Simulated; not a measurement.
# H2Te: results and run times by method

H2Te has 3 atoms, and is taken here with a charge of −1 and with spin multiplicity 2. A run at the CCSD(T)/def2-TZVPP level (78 basis functions) needed 6.3 s, on 1 thread of an Arm Neoverse V2. Every run below took under ten seconds.

Neighbour distances: Te–H 1.66 Å. No bond of normal length joins HTe and H, which come within 2.37 Å. Single points, run with an electronic-structure code. Settings: def2-TZVPP (78 functions); unrestricted; core potential. Each run used 1 thread of an Arm Neoverse V2.

| Method | Energy (hartree) | Correlation energy (hartree) | Wall time | Notes |
| --- | --- | --- | --- | --- |
| BLYP | −269.13576 | – | 1.3 s |  |
| PBE | −269.17936 | – | 1.3 s |  |
| r²SCAN | −269.29658 | – | 3.0 s |  |
| HF | −268.11555 | – | 0.56 s |  |
| B3LYP | −269.28862 | – | 1.5 s |  |
| PBE0-D4 | −269.19973 | – | 1.6 s |  |
| ωB97M-V | −269.14647 | – | 6.9 s |  |
| B2PLYP | −269.00655 | – | 2.8 s | 4 frozen orbitals |
| MP2 | −268.60019 | −0.48462 | 1.1 s | 4 frozen orbitals |
| RPA@PBE | −268.75741 | −0.65876 | 2.3 s | 4 frozen orbitals |
| CCSD(T) | −268.59905 | −0.48348 | 6.3 s | 4 frozen orbitals |

No ratio to PBE is drawn for the higher levels, because of different settings or searches for a lower state. MP2 gives 100 % of the correlation energy of CCSD(T).

The CCSD(T) run was launched with `dft run input.yaml --threads 1 --pin off --max-ram 3480MiB --events-out events.jsonl --progress --plain --runs-dir runs`.

Times are wall-clock times, each measured once on a host shared with other jobs, which makes it rough. The times of the program are those of a development build of December 2026. Unless noted, its times include a search for a lower state from other starts. The results hold for the settings shown, and need not be converged.
